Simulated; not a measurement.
# What r²SCAN and CCSD(T) cost for SiHSF2

SiHSF2 (SMILES F[SiH]=[S+]F) has 5 atoms, and is taken here with a charge of +1 and with spin multiplicity 1. A run at the CCSD(T)/def2-TZVPP level (160 basis functions) took 1.8 min, on 1 thread of an AMD EPYC (Zen 3). Every run below took under five minutes.

Neighbour distances: Si–S 2.07 Å, S–F 1.62 Å, Si–F 1.57 Å, Si–H 1.47 Å. Single points, run with an electronic-structure code. Each run used 1 thread of an AMD EPYC (Zen 3).
- PBE0 (def2-TZVPD, 178 functions; also forces): 14 s; energy −887.34675 hartree, HOMO–LUMO gap 5.80 eV
- CCSD(T) (def2-TZVPP, 160 functions; 12 frozen orbitals): 1.8 min; energy −886.58016 hartree, correlation energy −0.81323 hartree

No cost ratio is given, since the runs differ in settings.

Another geometry was used too. Neighbour distances: Si–S 2.10 Å, S–F 1.62 Å, Si–F 1.58 Å, Si–H 1.44 Å. Single point, run with an electronic-structure code. Settings: def2-SVP (69 functions); no search from other starts. r²SCAN-D4 took 3.6 s on 1 thread of an AMD EPYC (Zen 3). Result: energy −887.14479 hartree, HOMO–LUMO gap 3.90 eV.

The CCSD(T)/def2-TZVPP run was launched with `dft run input.yaml --threads 1 --pin off --max-ram 2610MiB --events-out events.jsonl --progress --plain --runs-dir runs`.

Times are wall-clock times, each measured once on a host shared with other jobs, which makes it rough. The times of the program are those of a development build of December 2026. Unless noted, its times include a search for a lower state from other starts. The results hold for the settings shown, and need not be converged.
